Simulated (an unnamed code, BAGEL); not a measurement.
How long does MP2 take for AlHSeCl2?

AlHSeCl2 (SMILES [Cl][Al]([Cl])[SeH]) has 5 atoms, and is taken here as neutral and with spin multiplicity 1. A geometry optimisation at the MP2/def2-SVP level (91 basis functions) needed 31 s in the unnamed code, on 1 thread of an Arm Neoverse V2.

Neighbour distances at the start: Al–Se 2.31 Å, Al–Cl 2.10 Å, Se–H 1.49 Å. Geometry optimisations, computed with the unnamed code. Settings: def2-SVP (91 functions). Each one ran with 1 thread of an Arm Neoverse V2.

Method  Energy (hartree)  Correlation energy (hartree)  Dipole (D)  Wall time
HF      −3560.88345       –                             1.13        12 s
MP2     −3561.43583       −0.55254                      –           31 s

No cost ratio is given, because of possibly different numbers of steps.

Another geometry was used too. Neighbour distances: Al–Se 2.29 Å, Al–Cl 2.08 Å, Se–H 1.47 Å. Single points, run with BAGEL 1.2.2. Settings: def2-SVP (91 functions); density fitting with qzvpp-jkfit. Each one ran with 1 thread of an Arm Neoverse V2.

Method  Energy (hartree)  HOMO–LUMO gap (eV)  Dipole (D)  Wall time
HF      −3560.88286       12.31               1.06        4.2 s
PBE0    −3563.81577       6.80                1.12        13 s

At the same numerical settings on the same kind of machine, PBE0 took about 3.1 times as long as HF.

The MP2 run was launched with:
    dft run input.yaml --threads 1 --pin off --max-ram 2560MiB --backend cpu --events-out ev --progress --plain --runs-dir out

Times are wall-clock times, each measured once on a host shared with other jobs, which makes it rough. The times of the unnamed code are those of a development build of December 2026. Unless noted, its times include a search for a lower state from other starts. Results belong to these settings; their convergence is not shown here.
